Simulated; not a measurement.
# How long does r²SCAN take for SnGeNH5O?

SnGeNH5O has 9 atoms, and is taken here as neutral and with spin multiplicity 1. A run at the r²SCAN-D4/def2-SVP level (111 basis functions) finished in 1.9 s, on 2 threads of an Intel Xeon Platinum 8375C (Ice Lake). Every run below took under ten seconds.

Neighbour distances include: Sn–N 2.03 Å, Ge–O 1.80 Å, Sn–H 1.87 Å, Ge–H 1.72 Å. No bond of normal length joins GeH2O and SnNH3, which come within 2.67 Å. Single points, run with an electronic-structure code. Each one ran with 2 threads of an Intel Xeon Platinum 8375C (Ice Lake).
- r²SCAN-D4 (def2-SVP, 111 functions; no search from other starts; core potential): 1.9 s; energy −2423.90713 hartree, HOMO–LUMO gap 1.96 eV
- HF (STO-3G, 60 functions): 0.69 s; energy −8145.44070 hartree

No ratio is drawn from the two times, since the runs differ in settings.

The r²SCAN-D4/def2-SVP run was launched with `dft run input.yaml --threads 2 --pin off --max-ram 4350MiB --events-out events.jsonl --progress --plain --runs-dir runs`.

Times are wall-clock times, each measured once on a shared host, where other jobs can slow it. The times of the program are those of a development build of December 2026. Unless noted, its times include a search for a lower state from other starts. Results belong to these settings; their convergence is not shown here.
